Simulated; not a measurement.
# Timings for VAl3: PBE and r²SCAN

The system is a crystal of composition VAl3. A relaxation of cell and atoms at the r²SCAN level (4 atoms, 18×18×18 k mesh) finished in 2.7 min, on 1 thread of an Arm Neoverse V2. Every run below took under five minutes.

Starting cell: 4 atoms, space group I4/mmm, edges of 4.895 Å, angles of 135.1°, 135.1° and 65.4°, 14.41 Å³ per atom. Relaxations of cell and atoms, computed with an electronic-structure code. Settings: an 18×18×18 k mesh; no spin polarisation.
- PBE (plane waves to 420 eV with PAW): 64 s on 1 thread of an Intel Xeon Platinum 8488C (Sapphire Rapids); relaxed volume 14.75 Å³/atom, no gap
- r²SCAN (plane waves to 500 eV with PAW): 2.7 min on 1 thread of an Arm Neoverse V2; relaxed volume 14.44 Å³/atom, no gap

No ratio is drawn from the two times, since the runs differ in hardware and settings.

The r²SCAN run was launched with `dft run input.yaml --threads 1 --pin off --max-ram 2560MiB --backend cpu --events-out ev --progress --plain --runs-dir out`.

Times are wall-clock times, each measured once on a shared host, where other jobs can slow it. The times of the program are those of a development build of December 2026. Results belong to these settings; their convergence is not shown here.
